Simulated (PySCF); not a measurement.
# The cost of calculations on C6H14OSi

C6H14OSi (SMILES CC[SiH]1CCOCC1) has 22 atoms, and is taken here as neutral and with spin multiplicity 1. An NMR calculation at the PBE0/pcSseg-1 level (213 basis functions) finished in 78 s in PySCF, on 1 thread of an Arm Neoverse N1. Every run below took under five minutes.

Neighbour distances include: Si–C 1.88 to 1.89 Å, C–O 1.40 Å, C–C 1.53 Å, Si–H 1.50 Å. NMR calculations, computed with PySCF 2.14.0 (with in-house routines). Settings: pcSseg-1 (213 functions); density fitting. Hardware for each run: 1 thread of an Arm Neoverse N1.
- PBE0 (continuum solvent, water; also field gradients): 78 s; mean C shielding 154.4 ppm, mean H shielding 29.37 ppm, HOMO–LUMO gap 8.67 eV
- ωB97X-D: 95 s; mean C shielding 154.6 ppm, mean H shielding 29.61 ppm, HOMO–LUMO gap 12.13 eV

No cost ratio is given, since the runs differ in settings.

Times are wall-clock times, each measured once on a shared host, where other jobs can slow it. Results belong to these settings; their convergence is not shown here.
